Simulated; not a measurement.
# CH7GaSn: results and run times by method

CH7GaSn (SMILES [CH3][GaH2-][SnH2+]) has 10 atoms, and is taken here as neutral and with spin multiplicity 1. A run at the r²SCAN-D4/def2-SVP level (107 basis functions) finished in 2.2 s, on 2 threads of an Arm Neoverse V2. Every run below took under ten seconds.

Neighbour distances include: Ga–Sn 3.02 Å, Ga–C 2.02 Å, Sn–H 1.81 Å, Ga–H 1.59 Å. Single points, run with an electronic-structure code. Hardware for each run: 2 threads of an Arm Neoverse V2.
- r²SCAN-D4 (def2-SVP, 107 functions; no search from other starts; core potential): 2.2 s; energy −2181.16916 hartree, HOMO–LUMO gap 2.64 eV
- HF (STO-3G, 57 functions): 0.58 s; energy −7905.58005 hartree

No cost ratio is given, since the runs differ in settings.

The r²SCAN-D4/def2-SVP run was launched with `dft run input.yaml --threads 2 --pin off --max-ram 4350MiB --events-out events.jsonl --progress --plain --runs-dir runs`.

Each time is the wall time of a single run on a host shared with other jobs, which makes it rough. The program was a development build of December 2026, and later builds may differ in speed. Unless noted, its times include a search for a lower state from other starts. The results hold for the settings shown, and need not be converged.
